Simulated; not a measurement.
The cost of calculations on In2N3

In2N3 has 5 atoms, and is taken here with a charge of −1 and with spin multiplicity 1. A run at the PBE0-D4/def2-TZVPD level (223 basis functions) needed 8.5 s, on 4 threads of an Arm Neoverse V1, building on an earlier run.

Neighbour distances: In–In 2.74 Å, In–N 1.98 to 2.18 Å. Single points, computed with an electronic-structure code. Settings: def2-TZVPD (223 functions); no search from other starts; core potential; started from an earlier run. Hardware for each run: 4 threads of an Arm Neoverse V1.

Method        Energy (hartree)  HOMO–LUMO gap (eV)  Wall time  Notes
PBE-D4        −544.20909        –                   3.0 s      also forces
r²SCAN-D4     −544.40869        0.12                6.0 s
CAM-B3LYP-D4  −544.18935        3.48                12 s
PBE0-D4       −544.13347        1.61                8.5 s
r²SCAN0-D4    −544.25986        1.73                8.5 s

No ratio to PBE-D4 is drawn for the higher levels, since the runs differ in settings.

The PBE0-D4 run was launched with:
    dft run in.yaml --threads 4 --pin off --events-out ev --progress --plain --max-ram 4787MiB

Each time is the wall time of a single run on a shared host, where other jobs can slow it. The times of the program are those of a development build of December 2026. The results hold for the settings shown, and need not be converged.
